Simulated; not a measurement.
Timings for CH4OSi: PBE, CCSD(T) and more

CH4OSi has 7 atoms, and is taken here as neutral and with spin multiplicity 1. A run at the CCSD(T)/def2-TZVPP level (160 basis functions) finished in 23 s, on 2 threads of an Arm Neoverse V1. Every run below took under a minute.

Neighbour distances: Si–C 1.78 Å, Si–H 1.48 to 1.49 Å, O–H 0.96 to 0.97 Å. No bond of normal length joins CH2Si and H2O, which come within 2.29 Å. Single points, computed with an electronic-structure code. Settings: def2-TZVPP (160 functions). Hardware for each run: 2 threads of an Arm Neoverse V1.

Method     Energy (hartree)  Correlation energy (hartree)  HOMO–LUMO gap (eV)  Wall time  Notes
PBE-D4     −404.77784        –                             –                   1.6 s
r²SCAN-D4  −404.96439        –                             –                   3.4 s
B3LYP-D4   −405.09418        –                             –                   1.8 s
PBE0-D4    −404.80311        –                             2.67                1.9 s
ωB97M-V    −404.99432        –                             –                   8.5 s
CCSD(T)    −404.40174        −0.56920                      –                   23 s       7 frozen orbitals

At the same numerical settings on the same kind of machine, r²SCAN-D4 took about 2.1 times as long as PBE-D4, ωB97M-V about 5.2 times and CCSD(T) about 14 times.

The CCSD(T) run was launched with:
    dft run in.yaml --threads 2 --pin off --events-out ev --progress --plain --max-ram 4352MiB

Times are wall-clock times, each measured once on a host shared with other jobs, which makes it rough. The times of the program are those of a development build of December 2026. Unless noted, its times include a search for a lower state from other starts. The results hold for the settings shown, and need not be converged.
